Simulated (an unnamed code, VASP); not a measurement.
# BaMgF4 at 5 levels of theory: results, times and hardware

The system is a crystal of composition BaMgF4. A run at the HSE06 level (6 atoms, 4×4×4 k mesh) finished in 45 s in the unnamed code, on 4 threads of an Arm Neoverse V1.

Cell: 6 atoms, space group P4/mmm, edges of 3.835, 3.835 and 5.926 Å, angles of 90°, 14.52 Å³ per atom. Single points with forces, stress and bands on a path, run with the unnamed code. Settings: no spin polarisation. Each one ran with 4 threads of an Arm Neoverse V1.

| Method | Basis | k mesh | Gap (eV) | Pressure (GPa) | Largest force (eV/Å) | Wall time | Notes |
| --- | --- | --- | --- | --- | --- | --- | --- |
| PBE | PAW, 420 eV | 6×6×4 | 5.13 | 2.6 | 0.087 | 2.8 s |  |
| r²SCAN | PAW, 500 eV | 6×6×4 | 5.68 | 0.0 | 0.000 | 4.5 s | also fields on a grid |
| HSE06 | PAW, 420 eV | 4×4×4 | 7.07 | 0.4 | 0.085 | 45 s | also fields on a grid |
| PBE0 | PAW, 420 eV | 4×4×4 | 7.83 | 0.4 | 0.082 | 44 s |  |

No ratio to PBE is drawn for r²SCAN, HSE06 or PBE0, since the runs differ in settings.

Starting cell: 6 atoms, space group P4/mmm, edges of 3.904, 3.904 and 5.944 Å, angles of 90°, 15.10 Å³ per atom. Relaxations of cell and atoms, computed with VASP 6.6.1. Settings: a 6×6×4 k mesh; no spin polarisation. Each run used 1 MPI rank on an Intel Xeon.

| Method | Basis | Relaxed volume (Å³/atom) | Gap (eV) |
| --- | --- | --- | --- |
| PBEsol | PAW (Ba_sv, F, Mg), 600 eV | 14.51 | 4.91 |
| r²SCAN | PAW (Ba_sv, F, Mg), 660 eV | 14.58 | 5.51 |

The HSE06 run was launched with `dft run input.yaml --threads 4 --pin off --max-ram 6451MiB --backend cpu --events-out ev --progress --plain --runs-dir out`.

Each time is the wall time of a single run on a host shared with other jobs, which makes it rough. The times of the unnamed code are those of a development build of December 2026. Gaps are read on the k mesh, which can miss the band edges. Results belong to these settings; their convergence is not shown here.
